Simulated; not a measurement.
GaSi2H4Cl at 2 levels of theory: results, times and hardware

GaSi2H4Cl has 8 atoms, and is taken here as neutral and with spin multiplicity 1. A run at the r²SCAN-D4/def2-SVP level (106 basis functions) took 1.1 s, on 2 threads of an Intel Xeon 6975P-C (Granite Rapids).

Neighbour distances: Ga–Cl 2.37 Å, Ga–Si 2.42 to 2.54 Å, Si–Cl 2.42 Å, Si–H 1.49 to 1.53 Å. Single points, computed with an electronic-structure code. Hardware for each run: 2 threads of an Intel Xeon 6975P-C (Granite Rapids).

Method     Basis                     Energy (hartree)  HOMO–LUMO gap (eV)  Wall time  Notes
r²SCAN-D4  def2-SVP (106 functions)  −2965.74828       1.76                1.1 s      no search from other starts
HF         STO-3G (49 functions)     −2928.89680       –                   0.30 s

No cost ratio is given, since the runs differ in settings.

The r²SCAN-D4/def2-SVP run was launched with:
    dft run input.yaml --threads 2 --pin off --max-ram 4350MiB --events-out events.jsonl --progress --plain --runs-dir runs

Each time is the wall time of a single run on a host shared with other jobs, which makes it rough. The times of the program are those of a development build of December 2026. Unless noted, its times include a search for a lower state from other starts. The results hold for the settings shown, and need not be converged.
